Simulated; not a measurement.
Mn3: results and run times by method

Mn3 has 3 atoms, and is taken here with a charge of −1 and with spin multiplicity 9, which need not be its ground state. A run at the RPA@PBE/def2-TZVPD level (144 basis functions) took 6.0 s, on 4 threads of an Arm Neoverse V2, building on an earlier run. Every run below took under a minute.

Neighbour distances: Mn–Mn 2.44 to 2.84 Å. Single points, run with an electronic-structure code. Settings: unrestricted; no search from other starts. Each one ran with 4 threads of an Arm Neoverse V2.

Method      Basis                       Energy (hartree)  Correlation energy (hartree)  Wall time  Notes
PBE-D4      def2-TZVPD (144 functions)  −3452.27874       –                             4.2 s      started from an earlier run
revPBE-D4   def2-TZVPD (144 functions)  −3452.68348       –                             4.1 s      started from an earlier run
r²SCAN-D4   def2-TZVPD (144 functions)  −3452.92387       –                             11 s       started from an earlier run
HF          STO-3G (54 functions)       −3412.76544       –                             2.3 s
PBE0-D4     def2-TZVPD (144 functions)  −3452.32601       –                             8.5 s      started from an earlier run
r²SCAN0-D4  def2-TZVPD (144 functions)  −3452.84530       –                             15 s       started from an earlier run
ωB97M-V     def2-TZVPD (144 functions)  −3452.73202       –                             23 s       started from an earlier run
B2PLYP      def2-TZVPD (144 functions)  −3452.34033       –                             9.5 s      15 frozen orbitals; started from an earlier run
MP2         def2-TZVPD (144 functions)  −3450.56130       −1.06657                      4.1 s      15 frozen orbitals; started from an earlier run
RPA@PBE     def2-TZVPD (144 functions)  −3451.02342       −1.93917                      6.0 s      15 frozen orbitals; started from an earlier run

No ratio to PBE-D4/def2-TZVPD is drawn for the higher levels, because of a start from an earlier run. The highest filled level lies above zero in at least one run, where the extra charge is then held only by the finite basis. ⟨S²⟩ of the unrestricted determinant reaches 25.67, against 20.00 for a pure spin state.

The RPA@PBE/def2-TZVPD run was launched with:
    dft run in.yaml --threads 4 --pin off --events-out ev --progress --plain --max-ram 3916MiB

Times are wall-clock times, each measured once on a host shared with other jobs, which makes it rough. The program was a development build of December 2026, and later builds may differ in speed. Results belong to these settings; their convergence is not shown here.
